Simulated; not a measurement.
# Li7Al at 9 levels of theory: results, times and hardware

Li7Al has 8 atoms, and is taken here as neutral and with spin multiplicity 1. A run at the CCSD(T)/def2-TZVPP level (175 basis functions) needed 23 s, on 4 threads of an Arm Neoverse V2, building on an earlier run. Every run below took under a minute.

Neighbour distances: Li–Al 2.57 to 2.72 Å, Li–Li 2.80 to 3.15 Å. Single points, computed with an electronic-structure code. Settings: no search from other starts; started from an earlier run. Hardware for each run: 4 threads of an Arm Neoverse V2.

| Method | Basis | Energy (hartree) | Correlation energy (hartree) | HOMO–LUMO gap (eV) | Dipole (D) | Wall time | Notes |
| --- | --- | --- | --- | --- | --- | --- | --- |
| BLYP-D4 | def2-TZVP (135 functions) | −295.06214 | – | 1.07 | – | 1.4 s |  |
| PBE-D4 | def2-TZVP (135 functions) | −294.80709 | – | 1.12 | – | 1.1 s |  |
| r²SCAN-D4 | def2-TZVP (135 functions) | −295.02601 | – | 1.27 | 1.89 | 2.7 s | also forces |
| HSE06-D4 | def2-TZVP (135 functions) | −294.84070 | – | 1.43 | – | 1.2 s |  |
| PBE0-D4 | def2-TZVP (135 functions) | −294.85276 | – | 2.07 | – | 1.1 s |  |
| ωB97M-V | def2-TZVP (135 functions) | −294.99089 | – | 4.30 | – | 5.5 s |  |
| MP2 | def2-TZVP (135 functions) | −294.45143 | −0.40433 | – | – | 0.85 s | 5 frozen orbitals |
| RPA@PBE | def2-TZVP (135 functions) | −294.82961 | −0.81273 | – | – | 2.3 s | 5 frozen orbitals |
| CCSD(T) | def2-TZVPP (175 functions) | −294.54002 | −0.49108 | – | – | 23 s | 5 frozen orbitals |

No ratio to PBE-D4/def2-TZVP is drawn for the higher levels, because of different settings or a start from an earlier run.

The CCSD(T)/def2-TZVPP run was launched with `dft run in.yaml --threads 4 --pin off --events-out ev --progress --plain --max-ram 3916MiB`.

Each time is the wall time of a single run on a shared host, where other jobs can slow it. The times of the program are those of a development build of December 2026. Results belong to these settings; their convergence is not shown here.
